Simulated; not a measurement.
What r²SCAN and HSE06 cost for CrSi16C15

The system is a supercell of composition CrSi16C15 with a charge of +1 per cell. A run at the HSE06 level (32 atoms, 1×1×1 shifted k mesh) took 11 s, on one NVIDIA H100 GPU and 4 threads of an AMD EPYC 7R13 (Zen 3). Every run below took under a minute.

Cell: 32 atoms, edges of 6.156, 6.156 and 10.076 Å, angles of 90°, 90° and 120°, 10.33 Å³ per atom. Single points with forces, populations and analysis of states, run with an electronic-structure code. Settings: a 1×1×1 shifted k mesh; spin-polarised; symmetry off.

Method  Basis        Gap (eV)  Largest force (eV/Å)  Net moment (μB)  Wall time  Hardware
r²SCAN  PAW, 500 eV  1.35      0.437                 3.00             21 s       4 threads, AMD EPYC 7R13 (Zen 3)
HSE06   PAW, 420 eV  –         0.402                 –                11 s       1 × NVIDIA H100 + 4 threads, AMD EPYC 7R13 (Zen 3)

No cost ratio is given, since the runs differ in hardware and settings. At one k point in this cell, the results of HSE06 may be off.

The HSE06 run was launched with:
    dft run in.yaml --threads 4 --pin off --max-ram 42750MiB --runs-dir r --events-out ev --progress --plain --backend cuda --devices 0, --max-vram 37GiB

Times are wall-clock times, each measured once on a host shared with other jobs, which makes it rough. Other jobs may have used the GPU too. The times of the program are those of a development build of December 2026. With spin, its times can include a search for a lower state. Gaps lie between the cell's highest filled and lowest empty level on the k mesh. The 1×1×1 mesh is coarse, and a denser one would cost more. The results hold for the settings shown, and need not be converged.
